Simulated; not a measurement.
How long does RPA@PBE take for MoTe2?

MoTe2 has 3 atoms, and is taken here with a charge of +1 and with spin multiplicity 4, which need not be its ground state. A run at the RPA@PBE/def2-TZVP level (140 basis functions) needed 7.5 s, on 4 threads of an Arm Neoverse V1, building on an earlier run. Every run below took under five minutes.

Neighbour distances: Mo–Te 2.44 Å. Single points, run with an electronic-structure code. Settings: def2-TZVP (140 functions); unrestricted; no search from other starts; core potential; started from an earlier run. Hardware for each run: 4 threads of an Arm Neoverse V1.

Method      Energy (hartree)  Correlation energy (hartree)  Wall time  Notes
LDA         −603.10689        –                             2.2 s
PBE-D4      −604.03027        –                             7.0 s
B97M-V      −603.97285        –                             67 s
r²SCAN-D4   −604.24640        –                             20 s
B3LYP-D4    −604.19835        –                             11 s
PBE0-D4     −604.00511        –                             11 s
r²SCANh-D4  −604.19838        –                             39 s
MP2         −602.52923        −1.18961                      11 s       8 frozen orbitals
RPA@PBE     −602.91529        −1.69586                      7.5 s      8 frozen orbitals

No ratio to PBE-D4 is drawn for the higher levels, because of a start from an earlier run. ⟨S²⟩ of the unrestricted determinant reaches 5.50, against 3.75 for a pure spin state.

The RPA@PBE run was launched with:
    dft run in.yaml --threads 4 --pin off --events-out ev --progress --plain --max-ram 3916MiB

Times are wall-clock times, each measured once on a shared host, where other jobs can slow it. The program was a development build of December 2026, and later builds may differ in speed. The results hold for the settings shown, and need not be converged.
